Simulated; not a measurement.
# AlSiH4O: results and run times by method

AlSiH4O has 7 atoms, and is taken here with a charge of +1 and with spin multiplicity 1. A run at the CCSD(T)/def2-TZVPP level (171 basis functions) finished in 15 s, on 2 threads of an Intel Xeon Platinum 8175M (Skylake). Every run below took under a minute.

Neighbour distances include: Si–O 1.81 Å, Al–O 1.86 Å, Si–H 1.52 Å, Al–H 1.56 Å. Single points, computed with an electronic-structure code. Settings: def2-TZVPP (171 functions). Hardware for each run: 2 threads of an Intel Xeon Platinum 8175M (Skylake).
- PBE-D4: 1.6 s; energy −608.96217 hartree
- r²SCAN-D4: 3.0 s; energy −609.23446 hartree
- B3LYP-D4: 2.3 s; energy −609.39243 hartree
- PBE0-D4: 2.3 s; energy −609.01292 hartree, HOMO–LUMO gap 4.63 eV
- ωB97M-V: 6.0 s; energy −609.27473 hartree
- CCSD(T) (11 frozen orbitals): 15 s; energy −608.32680 hartree, correlation energy −0.46281 hartree

With matching settings and hardware, r²SCAN-D4 took about 1.8 times as long as PBE-D4, ωB97M-V about 3.6 times and CCSD(T) about 8.8 times.

The CCSD(T) run was launched with `dft run in.yaml --threads 2 --pin off --events-out ev --progress --plain --max-ram 4352MiB`.

Each time is the wall time of a single run on a shared host, where other jobs can slow it. The program was a development build of December 2026, and later builds may differ in speed. Unless noted, its times include a search for a lower state from other starts. Results belong to these settings; their convergence is not shown here.
